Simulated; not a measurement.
CH3SiZn: results and run times by method

CH3SiZn has 6 atoms, and is taken here with a charge of −1 and with spin multiplicity 1. A run at the CCSD(T)/def2-SVPD level (102 basis functions) took 52 s, on 1 thread of an AMD EPYC (Zen 3). Every run below took under a minute.

Neighbour distances: Zn–Si 2.62 Å, Si–C 1.79 Å, Si–H 1.56 Å, C–H 1.11 Å. Single points, run with an electronic-structure code. Each one ran with 1 thread of an AMD EPYC (Zen 3).

Method   Basis                        Energy (hartree)  Correlation energy (hartree)  HOMO–LUMO gap (eV)  Wall time  Notes
PBE0     def2-TZVPD (158 functions)   −2108.36830       –                             3.11                18 s       also forces
MP2      def2-TZVPPD (203 functions)  −2107.44473       −1.14031                      –                   30 s       11 frozen orbitals
CCSD(T)  def2-SVPD (102 functions)    −2106.58983       −0.67056                      –                   52 s       11 frozen orbitals

No ratio to PBE0/def2-TZVPD is drawn for MP2/def2-TZVPPD or CCSD(T)/def2-SVPD, since the runs differ in settings.

The CCSD(T)/def2-SVPD run was launched with:
    dft run input.yaml --threads 1 --pin off --max-ram 2610MiB --events-out events.jsonl --progress --plain --runs-dir runs

Each time is the wall time of a single run on a host shared with other jobs, which makes it rough. The program was a development build of December 2026, and later builds may differ in speed. Unless noted, its times include a search for a lower state from other starts. Results belong to these settings; their convergence is not shown here.
